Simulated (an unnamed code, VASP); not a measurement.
# Zr8AsO15 at 2 levels of theory: results, times and hardware

The system is a supercell of composition Zr8AsO15 with a charge of −1 per cell. A run at the r²SCAN level (24 atoms, 3×3×3 k mesh) needed 16 min in VASP, with 4 MPI ranks on an Intel Xeon Platinum 8259CL (Cascade Lake).

Starting cell: 24 atoms, edges of 7.199 Å, angles of 60°, 10.99 Å³ per atom. Relaxation of the atoms, computed with the unnamed code. Further output: populations and field gradients. Settings: plane waves to 420 eV with PAW; a 3×3×3 k mesh; no spin polarisation; PBE. Result: gap 1.86 eV.

Another structure of this composition: 24 atoms, edges of 7.443, 6.791 and 7.319 Å, angles of 63.5°, 65.4° and 61.7°, 11.73 Å³ per atom. Single point with forces, stress and field gradients, run with VASP 6.6.1. Settings: plane waves to 580 eV with PAW (As, O, Zr_sv); a 3×3×3 k mesh; no spin polarisation. r²SCAN took 16 min with 4 MPI ranks on an Intel Xeon Platinum 8259CL (Cascade Lake). Result: largest force 0.192 eV/Å.

The time of r²SCAN includes a first step with PBE, which took 4.2 min.

Each step of the r²SCAN run was launched with `mpirun -np 4 vasp_std > vasp.out`.

Times are wall-clock times, each measured once on a host shared with other jobs, which makes it rough. Gaps lie between the cell's highest filled and lowest empty level on the k mesh. Results belong to these settings; their convergence is not shown here.
